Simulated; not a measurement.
# How long does CCSD(T) take for C2HFGaO?

C2HFGaO (SMILES C#C[O][Ga][F]) has 6 atoms, and is taken here as neutral and with spin multiplicity 2. A run at the CCSD(T)/def2-SVP level (93 basis functions) needed 31 s, on 2 threads of an Arm Neoverse V1.

Neighbour distances include: Ga–F 1.76 Å, Ga–O 1.93 Å, C–O 1.27 Å, C–C 1.23 Å. Single points, run with an electronic-structure code. Settings: unrestricted. Hardware for each run: 2 threads of an Arm Neoverse V1.
- MP2 (def2-TZVPP, 186 functions; 13 frozen orbitals): 19 s; energy −2174.90946 hartree, correlation energy −0.97801 hartree
- CCSD(T) (def2-SVP, 93 functions; 13 frozen orbitals): 31 s; energy −2174.20614 hartree, correlation energy −0.83253 hartree

No ratio is drawn from the two times, since the runs differ in settings.

Another geometry was used too. Neighbour distances include: Ga–F 1.82 Å, Ga–O 2.07 Å, C–O 1.23 Å, C–C 1.22 Å. Single point, run with an electronic-structure code. Settings: def2-SVP (93 functions); unrestricted; no search from other starts. r²SCAN-D4 took 3.6 s on 2 threads of an Arm Neoverse V1. Result: energy −2176.10532 hartree.

The CCSD(T)/def2-SVP run was launched with `dft run input.yaml --threads 2 --pin off --max-ram 4350MiB --events-out events.jsonl --progress --plain --runs-dir runs`.

Each time is the wall time of a single run on a host shared with other jobs, which makes it rough. The times of the program are those of a development build of December 2026. Unless noted, its times include a search for a lower state from other starts. Results belong to these settings; their convergence is not shown here.
